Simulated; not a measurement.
# C6H3F at 3 levels of theory: results, times and hardware

C6H3F (SMILES C#CC#CC(=C)F) has 10 atoms, and is taken here as neutral and with spin multiplicity 1. A run at the CCSD(T)/def2-SVP level (113 basis functions) took 16 s, on 2 threads of an Intel Xeon at 2.7 GHz. Every run below took under a minute.

Neighbour distances: C–F 1.35 Å, C–C 1.22 to 1.42 Å, C–H 1.07 to 1.09 Å. Single points, computed with an electronic-structure code. Hardware for each run: 2 threads of an Intel Xeon at 2.7 GHz.
- MP2 (def2-TZVPP, 259 functions; 7 frozen orbitals): 9.3 s; energy −329.51745 hartree, correlation energy −1.15929 hartree
- CCSD(T) (def2-SVP, 113 functions; 7 frozen orbitals): 16 s; energy −328.98869 hartree, correlation energy −1.01182 hartree

No cost ratio is given, since the runs differ in settings.

Another geometry was used too. Neighbour distances: C–F 1.35 Å, C–C 1.21 to 1.41 Å, C–H 1.05 to 1.08 Å. Single point, run with an electronic-structure code. Settings: def2-SVP (113 functions); no search from other starts. r²SCAN-D4 took 1.6 s on 2 threads of an Intel Xeon at 2.7 GHz. Result: energy −329.69302 hartree.

The CCSD(T)/def2-SVP run was launched with `dft run input.yaml --threads 2 --pin off --max-ram 4350MiB --events-out events.jsonl --progress --plain --runs-dir runs`.

Each time is the wall time of a single run on a shared host, where other jobs can slow it. The program was a development build of December 2026, and later builds may differ in speed. Unless noted, its times include a search for a lower state from other starts. Results belong to these settings; their convergence is not shown here.
